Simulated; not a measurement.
# What r²SCAN and HSE06 cost for Na10Br9Cl

The system is an interface cell of composition Na10Br9Cl. A run at the HSE06 level (20 atoms, 4×4×1 k mesh) needed 11 s, on one NVIDIA GB300 GPU and 8 threads of an Arm Neoverse V2.

Cell: 20 atoms, edges of 3.960, 3.960 and 30.162 Å, angles of 90°. Single points with forces, populations and analysis of states, computed with an electronic-structure code. Settings: a 4×4×1 k mesh; no spin polarisation. Each run used one NVIDIA GB300 GPU and 8 threads of an Arm Neoverse V2.

| Method | Basis | Gap (eV) | Largest force (eV/Å) | Wall time |
| --- | --- | --- | --- | --- |
| r²SCAN | PAW, 500 eV | 5.35 | 0.013 | 2.4 s |
| HSE06 | PAW, 420 eV | 5.78 | 0.013 | 11 s |

No ratio is drawn from the two times, since the runs differ in settings.

The HSE06 run was launched with `dft run in.yaml --threads 8 --pin off --max-ram 118750MiB --runs-dir r --events-out ev --progress --plain --backend cuda --devices 0,`.

Each time is the wall time of a single run on a shared host, where other jobs can slow it. Other jobs may have used the GPU too. The times of the program are those of a development build of December 2026. Gaps lie between the cell's highest filled and lowest empty level on the k mesh. The results hold for the settings shown, and need not be converged.
